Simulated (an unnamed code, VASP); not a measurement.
The cost of calculations on Al3GeN4

The system is a crystal of composition Al3GeN4. A relaxation of cell and atoms at the r²SCAN level (8 atoms, 8×12×8 k mesh) needed 4.3 min in the unnamed code, on 2 threads of an Arm Neoverse V2.

Starting cell: 8 atoms, space group Pm, edges of 5.192, 3.105 and 5.476 Å, angles of 90°, 93.2° and 90°, 11.02 Å³ per atom. Relaxation of cell and atoms, run with the unnamed code. Settings: plane waves to 500 eV with PAW; an 8×12×8 k mesh; no spin polarisation. r²SCAN took 4.3 min on 2 threads of an Arm Neoverse V2. Result: relaxed volume 11.02 Å³/atom, no gap.

Starting cell: 8 atoms, space group Pm, edges of 5.035, 3.125 and 5.409 Å, angles of 90°, 10.64 Å³ per atom. Relaxation of cell and atoms, computed with VASP 6.6.1. Settings: plane waves to 600 eV with PAW (Al, Ge_d, N); a 4×6×4 k mesh; no spin polarisation; PBEsol. Result: relaxed volume 11.05 Å³/atom, no gap.

The r²SCAN run was launched with:
    dft run input.yaml --threads 2 --pin off --max-ram 5120MiB --backend cpu --events-out ev --progress --plain --runs-dir out

Each time is the wall time of a single run on a host shared with other jobs, which makes it rough. The times of the unnamed code are those of a development build of December 2026. Results belong to these settings; their convergence is not shown here.
